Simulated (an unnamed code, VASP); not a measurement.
# B4SbN3: results and run times by method

The system is a crystal of composition B4SbN3. A run at the r²SCAN level (8 atoms, 10×4×4 k mesh) needed 5.5 min in VASP, with 1 MPI rank on an AMD EPYC (Zen 5).

Cell: 8 atoms, space group Amm2, edges of 2.639, 5.809 and 5.809 Å, angles of 81.4°, 90° and 90°, 11.01 Å³ per atom. Single points with forces and stress, run with VASP 6.6.1. Settings: a 10×4×4 k mesh; no spin polarisation. Each run used 1 MPI rank on an AMD EPYC (Zen 5).
- PBE (plane waves to 600 eV with PAW (B, N, Sb)): 75 s; no gap, pressure 2.9 GPa, largest force 0.194 eV/Å
- r²SCAN (plane waves to 660 eV with PAW (B, N, Sb)): 5.5 min; no gap, pressure 0.6 GPa, largest force 0.195 eV/Å

No ratio is drawn from the two times, since the runs differ in settings. The time of r²SCAN includes a first step with PBE, which took 84 s.

Starting cell: 8 atoms, space group Amm2, edges of 2.652, 5.833 and 5.833 Å, angles of 81.8°, 90° and 90°, 11.16 Å³ per atom. Relaxation of cell and atoms, run with the unnamed code. Settings: plane waves to 500 eV with PAW; an 8×4×4 k mesh; no spin polarisation; r²SCAN. Result: relaxed volume 11.01 Å³/atom, no gap.

Each step of the r²SCAN (VASP) run was launched with `mpirun -np 1 vasp_std > vasp.out`.

Each time is the wall time of a single run on a shared host, where other jobs can slow it. Results belong to these settings; their convergence is not shown here.
